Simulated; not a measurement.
# C3H7BO3Si at 2 levels of theory: results, times and hardware

C3H7BO3Si (SMILES [SiH3]OBOC1C=CO1) has 15 atoms, and is taken here as neutral and with spin multiplicity 1. A run at the r²SCAN-D4/def2-SVP level (151 basis functions) needed 2.4 s, on 2 threads of an Intel Xeon at 2.7 GHz.

Neighbour distances include: Si–O 1.62 Å, C–O 1.37 to 1.46 Å, B–O 1.32 to 1.36 Å, C–C 1.33 to 1.51 Å. Single points, computed with an electronic-structure code. Hardware for each run: 2 threads of an Intel Xeon at 2.7 GHz.

| Method | Basis | Energy (hartree) | Wall time | Notes |
| --- | --- | --- | --- | --- |
| r²SCAN-D4 | def2-SVP (151 functions) | −657.99227 | 2.4 s | no search from other starts |
| HF | STO-3G (51 functions) | −647.85362 | 0.57 s |  |

No ratio is drawn from the two times, since the runs differ in settings.

The r²SCAN-D4/def2-SVP run was launched with `dft run input.yaml --threads 2 --pin off --max-ram 5220MiB --events-out events.jsonl --progress --plain --runs-dir runs`.

Each time is the wall time of a single run on a host shared with other jobs, which makes it rough. The times of the program are those of a development build of December 2026. Unless noted, its times include a search for a lower state from other starts. The results hold for the settings shown, and need not be converged.
